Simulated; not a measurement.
Timings for C5H9NO2: r²SCAN, CCSD(T) and more

C5H9NO2 (SMILES C=COCCC(N)=O) has 17 atoms, and is taken here as neutral and with spin multiplicity 1. A run at the CCSD(T)/def2-SVP level (157 basis functions) needed 83 s, on 2 threads of an Intel Xeon at 2.7 GHz. Every run below took under five minutes.

Neighbour distances include: C–O 1.22 to 1.43 Å, C–N 1.36 Å, C–C 1.34 to 1.53 Å, N–H 1.01 Å. Single points, computed with an electronic-structure code. Hardware for each run: 2 threads of an Intel Xeon at 2.7 GHz.

Method   Basis                       Energy (hartree)  Correlation energy (hartree)  Wall time  Notes
MP2      def2-TZVPP (374 functions)  −400.39884        −1.49492                      26 s       8 frozen orbitals
CCSD(T)  def2-SVP (157 functions)    −399.75231        −1.30922                      83 s       8 frozen orbitals

No cost ratio is given, since the runs differ in settings.

Another geometry was used too. Neighbour distances include: C–O 1.21 to 1.42 Å, C–N 1.35 Å, C–C 1.32 to 1.53 Å, N–H 1.01 Å. Single point, computed with an electronic-structure code. Settings: def2-SVP (157 functions); no search from other starts. r²SCAN-D4 took 2.8 s on 2 threads of an Intel Xeon at 2.7 GHz. Result: energy −400.61793 hartree, HOMO–LUMO gap 5.61 eV.

The CCSD(T)/def2-SVP run was launched with:
    dft run input.yaml --threads 2 --pin off --max-ram 5220MiB --events-out events.jsonl --progress --plain --runs-dir runs

Times are wall-clock times, each measured once on a host shared with other jobs, which makes it rough. The times of the program are those of a development build of December 2026. Unless noted, its times include a search for a lower state from other starts. The results hold for the settings shown, and need not be converged.
